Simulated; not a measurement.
# C2H7BiO: results and run times by method

C2H7BiO has 11 atoms, and is taken here with a charge of +1 and with spin multiplicity 2. A run at the PBE0-D4/def2-TZVP level (185 basis functions) needed 4.3 s, on 4 threads of an Arm Neoverse V2, building on an earlier run. Every run below took under ten seconds.

Neighbour distances include: Bi–O 2.11 Å, C–O 1.40 Å, C–C 1.51 Å, Bi–H 1.80 to 1.81 Å. Single points, run with an electronic-structure code. Settings: def2-TZVP (185 functions); unrestricted; no search from other starts; core potential; started from an earlier run. Each run used 4 threads of an Arm Neoverse V2.

| Method | Energy (hartree) | Wall time |
| --- | --- | --- |
| PBE-D4 | −369.84160 | 3.1 s |
| r²SCAN-D4 | −370.00999 | 7.0 s |
| PBE0-D4 | −369.81602 | 4.3 s |

No ratio to PBE-D4 is drawn for r²SCAN-D4 or PBE0-D4, because of a start from an earlier run.

The PBE0-D4 run was launched with `dft run in.yaml --threads 4 --pin off --events-out ev --progress --plain --max-ram 3916MiB`.

Times are wall-clock times, each measured once on a shared host, where other jobs can slow it. The program was a development build of December 2026, and later builds may differ in speed. The results hold for the settings shown, and need not be converged.
